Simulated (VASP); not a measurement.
# PuO at 2 levels of theory: results, times and hardware

The system is a crystal of composition PuO. A run at the r²SCAN level (2 atoms, 2×2×2 k mesh) needed 78 s in VASP, with 1 MPI rank on an Intel Xeon Platinum 8375C (Ice Lake). Every run below took under five minutes.

Cell: 2 atoms, space group Fm-3m, edges of 3.571 Å, angles of 60°, 16.10 Å³ per atom. Single points with field gradients, computed with VASP 6.6.1. Settings: a 2×2×2 k mesh; no spin polarisation.
- PBE (plane waves to 520 eV with PAW (O, Pu)): 7.8 s with 1 MPI rank on an Intel Xeon Platinum 8488C (Sapphire Rapids); no gap, pressure −15.0 GPa
- r²SCAN (plane waves to 800 eV with PAW (O, Pu)): 78 s with 1 MPI rank on an Intel Xeon Platinum 8375C (Ice Lake); no gap, pressure −17.5 GPa

No cost ratio is given, since the runs differ in hardware and settings. The time of r²SCAN includes a first step with PBE, which took 7.4 s. A busy host probably lengthened the run of r²SCAN.

Each step of the r²SCAN run was launched with `mpirun -np 1 vasp_std > vasp.out`.

Each time is the wall time of a single run on a shared host, where other jobs can slow it. The 2×2×2 mesh is coarse, and a denser one would cost more. Results belong to these settings; their convergence is not shown here.
